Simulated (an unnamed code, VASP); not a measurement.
Sn5Ge: results and run times by method

The system is an interface cell of composition Sn5Ge. A run at the HSE06+SOC level (6 atoms, 4×4×2 k mesh) finished in 33 s in the unnamed code, on one NVIDIA GB200 GPU and 8 threads of an Arm Neoverse V2.

Cell: 6 atoms, edges of 4.013, 4.013 and 12.912 Å, angles of 90°, 90° and 120°. Single point with forces, populations and analysis of states, run with the unnamed code. Settings: plane waves to 420 eV with PAW; a 4×4×2 k mesh; noncollinear spin. HSE06+SOC took 33 s on one NVIDIA GB200 GPU and 8 threads of an Arm Neoverse V2. Result: no gap, largest force 0.638 eV/Å.

The forces show that the atoms are well away from equilibrium.

The cell is the same as above. Single point with forces, stress and fields on a grid, computed with VASP 6.6.1. Settings: plane waves to 410 eV with PAW (Ge_d, Sn_d); a 6×6×3 k mesh; no spin polarisation. PBEsol result: no gap, largest force 0.042 eV/Å.

The HSE06+SOC run was launched with:
    dft run in.yaml --threads 8 --pin off --max-ram 118750MiB --runs-dir r --events-out ev --progress --plain --backend cuda --devices 0, --max-vram 170GiB

Times are wall-clock times, each measured once on a shared host, where other jobs can slow it. Other jobs may have used the GPU too. The unnamed code was a development build of December 2026, and later builds may differ in speed. With spin, its times can include a search for a lower state. The 4×4×2 mesh is coarse, and a denser one would cost more. The results hold for the settings shown, and need not be converged.
